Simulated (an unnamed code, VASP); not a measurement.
Timings for MgH12SO9: PBE, HSE06 and more

The system is a periodic cell of composition MgH12SO9. A run at the HSE06 level (23 atoms, 2×2×2 k mesh) needed 1.9 min in the unnamed code, on 6 threads of an AMD EPYC 7R43 (Zen 3).

Cell: 23 atoms, space group R3, edges of 5.902 Å, angles of 95.6°, 8.80 Å³ per atom. Single points with forces, stress, DOS, Bader charges, populations and fields on a grid, run with the unnamed code. Settings: no spin polarisation. Each run used 6 threads of an AMD EPYC 7R43 (Zen 3).

Method  Basis                         k mesh  Gap (eV)  Pressure (GPa)  Largest force (eV/Å)  Wall time  Notes
r²SCAN  PAW (an earlier set), 500 eV  4×4×4   5.41      0.0             0.004                 1.7 min    also bands on a path
HSE06   PAW (an earlier set), 420 eV  2×2×2   6.44      −0.2            0.528                 1.9 min    also bands on a path
PBE0    PAW (an earlier set), 420 eV  2×2×2   7.20      −0.3            0.532                 85 s

No ratio to r²SCAN is drawn for HSE06 or PBE0, since the runs differ in settings.

Another cell: 23 atoms, space group R3, edges of 5.911 Å, angles of 96.2°, 8.81 Å³ per atom. Single points with forces, stress and field gradients, computed with VASP 6.6.1. Settings: plane waves to 520 eV with PAW (H, Mg, O, S); a 4×4×4 k mesh; no spin polarisation.

Method  Gap (eV)  Pressure (GPa)  Largest force (eV/Å)
PBE     5.13      1.0             0.137
r²SCAN  5.55      −2.8            0.770

The gap is 0.42 eV wider with r²SCAN than with PBE.

Starting cell: 23 atoms, space group R3, edges of 5.933 Å, angles of 96.3°, 8.90 Å³ per atom. Relaxation of cell and atoms, run with the unnamed code. Settings: plane waves to 500 eV with PAW (an earlier set); a 2×2×2 k mesh; no spin polarisation. r²SCAN took 23 s on 6 threads of an AMD EPYC 7R43 (Zen 3). Result: relaxed volume 8.80 Å³/atom, gap 5.41 eV.

The HSE06 run was launched with:
    dft run input.yaml --threads 6 --pin off --max-ram 14336MiB --backend cpu --events-out ev --progress --plain --runs-dir out

Times are wall-clock times, each measured once on a host shared with other jobs, which makes it rough. The unnamed code was a development build of December 2026, and later builds may differ in speed. Gaps are read on the k mesh, which can miss the band edges. Results belong to these settings; their convergence is not shown here.
